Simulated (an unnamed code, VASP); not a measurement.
# C5NH3I2 at 2 levels of theory: results, times and hardware

The system is a crystal of composition C5NH3I2. A relaxation of cell and atoms at the r²SCAN level (11 atoms, 4×4×4 k mesh) took 1.8 min in the unnamed code, on 2 threads of an Arm Neoverse V2.

Starting cell: 11 atoms, space group Fmm2, edges of 9.050, 4.555 and 9.156 Å, angles of 74.2°, 29° and 76.8°, 15.99 Å³ per atom. Relaxation of cell and atoms, run with the unnamed code. Further output: fields on a grid. Settings: plane waves to 500 eV with PAW; a 4×4×4 k mesh; no spin polarisation. r²SCAN took 1.8 min on 2 threads of an Arm Neoverse V2. Result: relaxed volume 17.28 Å³/atom, gap 3.34 eV.

The cell is the same as at the start above. Single point with forces and stress, run with VASP 6.6.1. Settings: plane waves to 600 eV with PAW (C, H, I, N); a 4×4×4 k mesh; no spin polarisation. PBE-D3(BJ) with 1 MPI rank on an Intel Xeon Platinum 8259CL (Cascade Lake). Result: gap 2.85 eV, pressure 0.0 GPa, largest force 0.098 eV/Å.

The r²SCAN run was launched with `dft run input.yaml --threads 2 --pin off --max-ram 5120MiB --backend cpu --events-out ev --progress --plain --runs-dir out`.

Each time is the wall time of a single run on a host shared with other jobs, which makes it rough. The times of the unnamed code are those of a development build of December 2026. Gaps are read on the k mesh, which can miss the band edges. The results hold for the settings shown, and need not be converged.
